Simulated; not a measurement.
# How long does CCSD(T) take for CH4SSe?

CH4SSe (SMILES CS[SeH]) has 7 atoms, and is taken here as neutral and with spin multiplicity 1. A run at the CCSD(T)/def2-TZVPP level (177 basis functions) finished in 59 s, on 2 threads of an Arm Neoverse V1. Every run below took under five minutes.

Neighbour distances: Se–S 2.18 Å, C–S 1.80 Å, Se–H 1.48 Å, C–H 1.09 Å. Single points, computed with an electronic-structure code. Settings: def2-TZVPP (177 functions). Each one ran with 2 threads of an Arm Neoverse V1.

| Method | Energy (hartree) | Correlation energy (hartree) | HOMO–LUMO gap (eV) | Wall time | Notes |
| --- | --- | --- | --- | --- | --- |
| PBE-D4 | −2839.70994 | – | – | 2.1 s |  |
| r²SCAN-D4 | −2840.22902 | – | – | 4.7 s |  |
| B3LYP-D4 | −2840.35866 | – | – | 3.2 s |  |
| PBE0-D4 | −2839.82471 | – | 5.93 | 3.2 s |  |
| ωB97M-V | −2840.10603 | – | – | 10 s |  |
| CCSD(T) | −2838.29391 | −0.69148 | – | 59 s | 15 frozen orbitals |

On like hardware and at like settings, r²SCAN-D4 took about 2.2 times as long as PBE-D4, ωB97M-V about 4.7 times and CCSD(T) about 28 times.

The CCSD(T) run was launched with `dft run in.yaml --threads 2 --pin off --events-out ev --progress --plain --max-ram 4352MiB`.

Each time is the wall time of a single run on a host shared with other jobs, which makes it rough. The program was a development build of December 2026, and later builds may differ in speed. Unless noted, its times include a search for a lower state from other starts. The results hold for the settings shown, and need not be converged.
